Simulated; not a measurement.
# Timings for BSnGeH2F: HF and r²SCAN

BSnGeH2F (SMILES [BH2][Ge]#[Sn][F]) has 6 atoms, and is taken here as neutral and with spin multiplicity 1. A run at the r²SCAN-D4/def2-SVP level (96 basis functions) needed 5.7 s, on 1 thread of an AMD EPYC (Zen 3).

Neighbour distances: Sn–Ge 2.66 Å, Sn–F 2.06 Å, B–Ge 1.97 Å, B–H 1.18 Å. Single points, run with an electronic-structure code. Each one ran with 1 thread of an AMD EPYC (Zen 3).

| Method | Basis | Energy (hartree) | HOMO–LUMO gap (eV) | Wall time | Notes |
| --- | --- | --- | --- | --- | --- |
| r²SCAN-D4 | def2-SVP (96 functions) | −2416.83294 | 1.74 | 5.7 s | no search from other starts; core potential |
| HF | STO-3G (57 functions) | −8138.53469 | – | 3.3 s |  |

No cost ratio is given, since the runs differ in settings.

The r²SCAN-D4/def2-SVP run was launched with `dft run input.yaml --threads 1 --pin off --max-ram 2610MiB --events-out events.jsonl --progress --plain --runs-dir runs`.

Each time is the wall time of a single run on a host shared with other jobs, which makes it rough. The times of the program are those of a development build of December 2026. Unless noted, its times include a search for a lower state from other starts. Results belong to these settings; their convergence is not shown here.
